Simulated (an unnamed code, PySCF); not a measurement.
# C3H8GeO2 at 4 levels of theory: results, times and hardware

C3H8GeO2 (SMILES CC(=O)C[O][GeH3]) has 14 atoms, and is taken here as neutral and with spin multiplicity 1. A run at the CCSD(T)/def2-SVP level (142 basis functions) needed 31 s in the unnamed code, on 4 threads of an Arm Neoverse V2.

Neighbour distances include: Ge–O 1.79 Å, C–O 1.21 to 1.40 Å, C–C 1.50 to 1.53 Å, Ge–H 1.53 to 1.54 Å. Single points, run with the unnamed code. Each one ran with 4 threads of an Arm Neoverse V2.
- MP2 (def2-TZVPP, 315 functions; 14 frozen orbitals): 7.5 s; energy −2344.69156 hartree, correlation energy −1.22533 hartree
- CCSD(T) (def2-SVP, 142 functions; 14 frozen orbitals): 31 s; energy −2343.97260 hartree, correlation energy −1.08611 hartree

No ratio is drawn from the two times, since the runs differ in settings.

Another geometry was used too. Neighbour distances include: Ge–O 1.78 Å, C–O 1.21 to 1.38 Å, C–C 1.50 to 1.51 Å, Ge–H 1.50 Å. TDDFT calculation with polarisability, computed with PySCF 2.14.0 (with in-house routines). Settings: def2-SVPD (208 functions); density fitting; PBE0 (6 singlets and 2 triplets). Result: lowest singlet excitation 4.62 eV, HOMO–LUMO gap 6.65 eV.

Another geometry was used too. Neighbour distances include: Ge–O 1.75 Å, C–O 1.20 to 1.41 Å, C–C 1.50 to 1.52 Å, Ge–H 1.49 to 1.50 Å. Single point, computed with the unnamed code. Settings: def2-SVP (142 functions); no search from other starts. r²SCAN-D4 took 1.7 s on 4 threads of an Arm Neoverse V2. Result: energy −2345.95884 hartree.

The CCSD(T)/def2-SVP run was launched with `dft run input.yaml --threads 4 --pin off --max-ram 7830MiB --events-out events.jsonl --progress --plain --runs-dir runs`.

Each time is the wall time of a single run on a host shared with other jobs, which makes it rough. The times of the unnamed code are those of a development build of December 2026. Unless noted, its times include a search for a lower state from other starts. Results belong to these settings; their convergence is not shown here.
